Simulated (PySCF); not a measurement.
# C3H7NO2Si: results and run times by method

C3H7NO2Si (SMILES [H]N=C[SiH2]OC(C)=O) has 14 atoms, and is taken here as neutral and with spin multiplicity 1. An NMR calculation at the PBE0/pcSseg-1 level (161 basis functions) needed 19 s in PySCF, on 1 thread of an Arm Neoverse V2. Every run below took under five minutes.

Neighbour distances include: Si–O 1.72 Å, Si–C 1.89 Å, C–O 1.21 to 1.34 Å, C–N 1.27 Å. NMR calculations, computed with PySCF 2.14.0 (with in-house routines). Settings: density fitting. Hardware for each run: 1 thread of an Arm Neoverse V2.

| Method | Basis | Mean C shielding (ppm) | Mean H shielding (ppm) | HOMO–LUMO gap (eV) | Wall time | Notes |
| --- | --- | --- | --- | --- | --- | --- |
| KT3 | pcSseg-2 (357 functions) | 55.6 | 26.11 | 3.95 | 69 s |  |
| PBE0 | pcSseg-1 (161 functions) | 52.7 | 25.84 | 6.25 | 19 s | also field gradients and fields on a grid |

No ratio is drawn from the two times, since the runs differ in settings.

Times are wall-clock times, each measured once on a host shared with other jobs, which makes it rough. The results hold for the settings shown, and need not be converged.
